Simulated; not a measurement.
# C2HAlLi: results and run times by method

C2HAlLi (SMILES [LiH-][Al+][C]#[C]) has 5 atoms, and is taken here as neutral and with spin multiplicity 2. A run at the r²SCAN-D4/def2-SVP level (60 basis functions) took 1.8 s, on 2 threads of an Arm Neoverse V1.

Neighbour distances: Al–C 1.92 Å, Li–Al 2.61 Å, C–C 1.23 Å, Li–H 1.46 Å. Single points, run with an electronic-structure code. Settings: unrestricted. Each run used 2 threads of an Arm Neoverse V1.

| Method | Basis | Energy (hartree) | Wall time | Notes |
| --- | --- | --- | --- | --- |
| r²SCAN-D4 | def2-SVP (60 functions) | −326.31666 | 1.8 s | no search from other starts |
| HF | STO-3G (25 functions) | −321.57022 | 0.22 s |  |

No ratio is drawn from the two times, since the runs differ in settings. ⟨S²⟩ of the unrestricted determinant reaches 1.37, against 0.75 for a pure spin state.

The r²SCAN-D4/def2-SVP run was launched with `dft run input.yaml --threads 2 --pin off --max-ram 4350MiB --events-out events.jsonl --progress --plain --runs-dir runs`.

Times are wall-clock times, each measured once on a host shared with other jobs, which makes it rough. The times of the program are those of a development build of December 2026. Unless noted, its times include a search for a lower state from other starts. The results hold for the settings shown, and need not be converged.
